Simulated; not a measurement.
# The cost of calculations on BSiH3OCl

BSiH3OCl has 7 atoms, and is taken here with a charge of −1 and with spin multiplicity 1. A run at the CCSD(T)/def2-SVP level (79 basis functions) took 3.3 s, on 1 thread of an Arm Neoverse V2.

Neighbour distances: B–Cl 1.99 Å, B–Si 2.05 Å, B–O 1.25 Å, Si–H 1.51 Å. Single points, computed with an electronic-structure code. Settings: def2-SVP (79 functions). Each one ran with 1 thread of an Arm Neoverse V2.

| Method | Energy (hartree) | Correlation energy (hartree) | Wall time | Notes |
| --- | --- | --- | --- | --- |
| PBE | −850.92859 | – | 1.2 s |  |
| SVWN5 | −847.91627 | – | 0.74 s |  |
| r²SCAN | −851.28359 | – | 3.6 s |  |
| HF | −849.52112 | – | 0.54 s |  |
| B3LYP | −851.43114 | – | 1.8 s |  |
| PBE0-D4 | −851.00621 | – | 1.8 s |  |
| ωB97M-V | −851.30757 | – | 8.7 s |  |
| B2PLYP | −851.01588 | – | 2.9 s | 12 frozen orbitals |
| MP2 | −850.03283 | −0.51171 | 0.70 s | 12 frozen orbitals |
| RPA@PBE | −850.32457 | −0.84356 | 2.4 s | 12 frozen orbitals |
| CCSD(T) | −850.08743 | −0.56631 | 3.3 s | 12 frozen orbitals |

With matching settings and hardware, ωB97M-V took about 7.0 times as long as PBE, B2PLYP about 2.3 times and RPA@PBE about 1.9 times. No ratio to PBE is drawn for MP2 or CCSD(T), because of different settings or a very short run. MP2 gives 90 % of the correlation energy of CCSD(T).

The CCSD(T) run was launched with `dft run molecule.yaml --threads 1 --pin off --max-ram 3480MiB --events-out events.jsonl --progress --plain --runs-dir runs`.

Times are wall-clock times, each measured once on a shared host, where other jobs can slow it. The times of the program are those of a development build of December 2026. Unless noted, its times include a search for a lower state from other starts. Results belong to these settings; their convergence is not shown here.
